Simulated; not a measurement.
# What HF and r²SCAN cost for CH7BGaGeLi

CH7BGaGeLi has 12 atoms, and is taken here as neutral and with spin multiplicity 1. A run at the r²SCAN-D4/def2-SVP level (136 basis functions) needed 12 s, on 2 threads of an AMD EPYC (Zen 3). Every run below took under a minute.

Neighbour distances include: Ga–C 2.36 Å, Li–Ge 2.72 Å, B–C 1.47 Å, Li–C 2.29 Å. Single points, computed with an electronic-structure code. Each run used 2 threads of an AMD EPYC (Zen 3).

| Method | Basis | Energy (hartree) | Wall time | Notes |
| --- | --- | --- | --- | --- |
| r²SCAN-D4 | def2-SVP (136 functions) | −4075.80653 | 12 s | no search from other starts |
| HF | STO-3G (58 functions) | −4025.59696 | 17 s |  |

No cost ratio is given, since the runs differ in settings.

The r²SCAN-D4/def2-SVP run was launched with `dft run input.yaml --threads 2 --pin off --max-ram 4350MiB --events-out events.jsonl --progress --plain --runs-dir runs`.

Times are wall-clock times, each measured once on a shared host, where other jobs can slow it. The program was a development build of December 2026, and later builds may differ in speed. Unless noted, its times include a search for a lower state from other starts. Results belong to these settings; their convergence is not shown here.
